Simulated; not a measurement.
# C3H4F2S: results and run times by method

C3H4F2S (SMILES CSC(F)=CF) has 10 atoms, and is taken here as neutral and with spin multiplicity 1. A run at the r²SCAN-D4/def2-SVP level (108 basis functions) needed 2.9 s, on 2 threads of an Intel Xeon. Every run below took under ten seconds.

Neighbour distances: C–S 1.76 to 1.82 Å, C–F 1.34 Å, C–C 1.33 Å, C–H 1.08 to 1.09 Å. Single points, run with an electronic-structure code. Hardware for each run: 2 threads of an Intel Xeon.

| Method | Basis | Energy (hartree) | Wall time | Notes |
| --- | --- | --- | --- | --- |
| r²SCAN-D4 | def2-SVP (108 functions) | −714.00255 | 2.9 s | no search from other starts |
| HF | STO-3G (38 functions) | −703.75090 | 0.54 s |  |

No ratio is drawn from the two times, since the runs differ in settings.

The r²SCAN-D4/def2-SVP run was launched with `dft run input.yaml --threads 2 --pin off --max-ram 4350MiB --events-out events.jsonl --progress --plain --runs-dir runs`.

Times are wall-clock times, each measured once on a shared host, where other jobs can slow it. The times of the program are those of a development build of December 2026. Unless noted, its times include a search for a lower state from other starts. The results hold for the settings shown, and need not be converged.
